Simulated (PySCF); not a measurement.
# C4H5F2NO at 2 levels of theory: results, times and hardware

C4H5F2NO (SMILES CN(C=O)C(F)=CF) has 13 atoms, and is taken here as neutral and with spin multiplicity 1. An NMR calculation at the PBE0/IGLO-II level (206 basis functions) needed 21 s in PySCF, on 1 thread of an Intel Xeon 6975P-C (Granite Rapids).

Neighbour distances include: C–F 1.34 to 1.35 Å, C–O 1.20 Å, C–N 1.37 to 1.45 Å, C–C 1.33 Å. NMR calculations, computed with PySCF 2.14.0 (with in-house routines). Settings: density fitting. Hardware for each run: 1 thread of an Intel Xeon 6975P-C (Granite Rapids).

| Method | Basis | Mean C shielding (ppm) | Mean H shielding (ppm) | HOMO–LUMO gap (eV) | Wall time | Notes |
| --- | --- | --- | --- | --- | --- | --- |
| BLYP | pcSseg-1 (161 functions) | 59.0 | 26.51 | 4.16 | 14 s | continuum solvent, chloroform; also field gradients and a triplet excitation |
| PBE0 | IGLO-II (206 functions) | 71.6 | 26.97 | 6.38 | 21 s |  |

No ratio is drawn from the two times, since the runs differ in settings.

Times are wall-clock times, each measured once on a host shared with other jobs, which makes it rough. Results belong to these settings; their convergence is not shown here.
